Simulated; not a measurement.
# AlH3O3: results and run times by method

The system is a periodic cell of composition AlH3O3. A run at the r²SCAN level (14 atoms, 5×5×4 k mesh) finished in 42 s, on 1 thread of an Arm Neoverse V1. Every run below took under a minute.

Cell: 14 atoms, space group P-1, edges of 5.063, 5.147 and 5.597 Å, angles of 64.6°, 64.6° and 61.4°, 7.93 Å³ per atom. Single points with forces, stress, populations and field gradients, computed with an electronic-structure code. Settings: a 5×5×4 k mesh; no spin polarisation. Each one ran with 1 thread of an Arm Neoverse V1.

| Method | Basis | Gap (eV) | Pressure (GPa) | Largest force (eV/Å) | Wall time |
| --- | --- | --- | --- | --- | --- |
| PBE | PAW, 420 eV | 4.71 | −0.4 | 0.655 | 23 s |
| PBEsol | PAW, 420 eV | 4.56 | −3.1 | 0.644 | 20 s |
| r²SCAN | PAW, 500 eV | 5.39 | −5.4 | 0.712 | 42 s |

No ratio to PBE is drawn for r²SCAN, since the runs differ in settings. The forces show that the atoms are well away from equilibrium.

The r²SCAN run was launched with `dft run input.yaml --threads 1 --pin off --max-ram 2560MiB --backend cpu --events-out ev --progress --plain --runs-dir out`.

Times are wall-clock times, each measured once on a host shared with other jobs, which makes it rough. The program was a development build of December 2026, and later builds may differ in speed. Gaps are read on the k mesh, which can miss the band edges. Results belong to these settings; their convergence is not shown here.
